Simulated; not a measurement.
# Co10Si24As at 3 levels of theory: results, times and hardware

The system is a supercell of composition Co10Si24As. A run at the r²SCAN level (35 atoms, 3×3×2 k mesh) needed 55 s, on 8 threads of an Intel Xeon Platinum 8488C (Sapphire Rapids).

Cell: 35 atoms, edges of 7.581, 7.581 and 11.371 Å, angles of 60°, 13.20 Å³ per atom. Single points with forces, run with an electronic-structure code. Settings: a 3×3×2 k mesh; no spin polarisation. Each run used 8 threads of an Intel Xeon Platinum 8488C (Sapphire Rapids).
- LDA (plane waves to 420 eV with PAW (an earlier set)): 17 s; no gap, largest force 0.216 eV/Å
- PBEsol (plane waves to 420 eV with PAW (an earlier set)): 19 s; no gap, largest force 0.132 eV/Å
- r²SCAN (plane waves to 500 eV with PAW (an earlier set)): 55 s; no gap, largest force 0.209 eV/Å

No ratio to LDA is drawn for r²SCAN, since the runs differ in settings.

The r²SCAN run was launched with `dft run input.yaml --threads 8 --pin off --max-ram 19783MiB --backend cpu --events-out ev --progress --plain --runs-dir out`.

Times are wall-clock times, each measured once on a shared host, where other jobs can slow it. The program was a development build of December 2026, and later builds may differ in speed. The results hold for the settings shown, and need not be converged.
